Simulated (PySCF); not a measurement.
# C5H4OS: results and run times by method

C5H4OS (SMILES S=c1ccocc1) has 11 atoms, and is taken here as neutral and with spin multiplicity 1. An NMR calculation at the PBE0/pcSseg-1 level (146 basis functions) took 24 s in PySCF, on 1 thread of an Intel Xeon Platinum 8259CL (Cascade Lake). Every run below took under a minute.

Neighbour distances: C–S 1.65 Å, C–O 1.35 Å, C–C 1.34 to 1.44 Å, C–H 1.08 Å. NMR calculations, run with PySCF 2.14.0 (with in-house routines). Settings: density fitting.
- revPBE (pcSseg-1, 146 functions): 42 s on 1 thread of an Intel Xeon Platinum 8259CL (Cascade Lake); mean C shielding 30.9 ppm, mean H shielding 24.65 ppm, HOMO–LUMO gap 1.99 eV
- BHandHLYP (6-31++G**, 154 functions; also field gradients): 14 s on 1 thread of an Arm Neoverse V1; mean C shielding 47.5 ppm, mean H shielding 24.56 ppm, HOMO–LUMO gap 5.89 eV
- PBE0 (pcSseg-1, 146 functions; also field gradients and a triplet excitation): 24 s on 1 thread of an Intel Xeon Platinum 8259CL (Cascade Lake); mean C shielding 29.5 ppm, mean H shielding 24.44 ppm, HOMO–LUMO gap 3.95 eV

No ratio to revPBE/pcSseg-1 is drawn for BHandHLYP/6-31++G** or PBE0/pcSseg-1, since the runs differ in hardware or settings.

Each time is the wall time of a single run on a host shared with other jobs, which makes it rough. The results hold for the settings shown, and need not be converged.
